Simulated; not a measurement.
# What r²SCAN and CCSD(T) cost for InSiNH8O3

InSiNH8O3 (SMILES [NH3+][InH2-][O][SiH](O)O) has 14 atoms, and is taken here as neutral and with spin multiplicity 1. A run at the CCSD(T)/def2-SVP level (140 basis functions) finished in 85 s, on 2 threads of an Arm Neoverse V1.

Neighbour distances include: In–O 2.07 Å, In–N 2.33 Å, Si–O 1.60 to 1.70 Å, In–H 1.72 to 1.73 Å. Single points, run with an electronic-structure code. Settings: core potential. Hardware for each run: 2 threads of an Arm Neoverse V1.
- PBE0 (def2-SVPD, 209 functions; also forces): 15 s; energy −764.32565 hartree, HOMO–LUMO gap 7.25 eV, dipole 3.52 D
- MP2 (def2-TZVPP, 328 functions; 13 frozen orbitals): 21 s; energy −763.55666 hartree, correlation energy −1.37422 hartree
- CCSD(T) (def2-SVP, 140 functions; 13 frozen orbitals): 85 s; energy −762.71307 hartree, correlation energy −1.01097 hartree

No ratio to PBE0/def2-SVPD is drawn for MP2/def2-TZVPP or CCSD(T)/def2-SVP, since the runs differ in settings.

Another geometry was used too. Neighbour distances include: In–O 2.04 Å, In–N 2.33 Å, Si–O 1.58 to 1.66 Å, In–H 1.68 Å. Single point, run with an electronic-structure code. Settings: def2-SVP (140 functions); no search from other starts; core potential. r²SCAN-D4 took 4.8 s on 2 threads of an Arm Neoverse V1. Result: energy −764.61556 hartree, HOMO–LUMO gap 6.34 eV.

The CCSD(T)/def2-SVP run was launched with `dft run input.yaml --threads 2 --pin off --max-ram 6090MiB --events-out events.jsonl --progress --plain --runs-dir runs`.

Each time is the wall time of a single run on a host shared with other jobs, which makes it rough. The times of the program are those of a development build of December 2026. Unless noted, its times include a search for a lower state from other starts. Results belong to these settings; their convergence is not shown here.
